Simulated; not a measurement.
C3H8GaGeN at 3 levels of theory: results, times and hardware

C3H8GaGeN (SMILES [CH3][Ga]([GeH3])[CH2]C#N) has 14 atoms, and is taken here as neutral and with spin multiplicity 1. A run at the CCSD(T)/def2-SVP level (160 basis functions) took 2.5 min, on 2 threads of an Intel Xeon at 2.5 GHz (Skylake/Cascade Lake). Every run below took under five minutes.

Neighbour distances include: Ga–Ge 2.44 Å, Ga–C 1.97 to 2.02 Å, C–N 1.16 Å, C–C 1.44 Å. Single points, computed with an electronic-structure code. Each run used 2 threads of an Intel Xeon at 2.5 GHz (Skylake/Cascade Lake).

Method   Basis                       Energy (hartree)  Correlation energy (hartree)  Wall time  Notes
MP2      def2-TZVPP (332 functions)  −4172.57077       −1.17936                      44 s       22 frozen orbitals
CCSD(T)  def2-SVP (160 functions)    −4171.76717       −1.08412                      2.5 min    22 frozen orbitals

No cost ratio is given, since the runs differ in settings.

Another geometry was used too. Neighbour distances include: Ga–Ge 2.47 Å, Ga–C 2.06 to 2.15 Å, C–N 1.15 Å, C–C 1.41 Å. Single point, computed with an electronic-structure code. Settings: def2-SVP (160 functions); no search from other starts. r²SCAN-D4 took 7.2 s on 2 threads of an Intel Xeon at 2.5 GHz (Skylake/Cascade Lake). Result: energy −4174.96212 hartree, HOMO–LUMO gap 3.96 eV.

The CCSD(T)/def2-SVP run was launched with:
    dft run input.yaml --threads 2 --pin off --max-ram 5220MiB --events-out events.jsonl --progress --plain --runs-dir runs

Each time is the wall time of a single run on a shared host, where other jobs can slow it. The program was a development build of December 2026, and later builds may differ in speed. Unless noted, its times include a search for a lower state from other starts. The results hold for the settings shown, and need not be converged.
